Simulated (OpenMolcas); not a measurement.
How long does B3LYP take for AuH2OCl?

AuH2OCl (SMILES [OH2+][Au-][Cl]) has 5 atoms, and is taken here as neutral and with spin multiplicity 1. A run at the B3LYP/def2-TZVP level (120 basis functions) needed 41 s in OpenMolcas, on 1 thread of an Arm Neoverse V1. Every run below took under a minute.

Neighbour distances: Au–Cl 2.23 Å, Au–O 2.24 Å, O–H 0.96 Å. Single points with forces, computed with OpenMolcas 26.06. Settings: core potential. Each one ran with 1 thread of an Arm Neoverse V1.

Method  Basis                      Energy (hartree)  HOMO–LUMO gap (eV)  Dipole (D)  Wall time
PBE     def2-TZVP (120 functions)  −672.23389        3.18                7.21        41 s
TPSS    def2-SVPD (101 functions)  −672.21333        3.45                7.36        52 s
HF      def2-SVP (74 functions)    −670.15384        11.73               8.30        5.4 s
B3LYP   def2-TZVP (120 functions)  −672.52718        4.85                7.46        41 s
PBE0    def2-SVPD (101 functions)  −671.97994        5.43                7.59        30 s

On like hardware and at like settings, B3LYP/def2-TZVP took about as long as PBE/def2-TZVP. No ratio to PBE/def2-TZVP is drawn for TPSS/def2-SVPD or PBE0/def2-SVPD, since the runs differ in settings.

The B3LYP/def2-TZVP run was launched with:
    pymolcas job.input > job.log

Each time is the wall time of a single run on a host shared with other jobs, which makes it rough. Results belong to these settings; their convergence is not shown here.
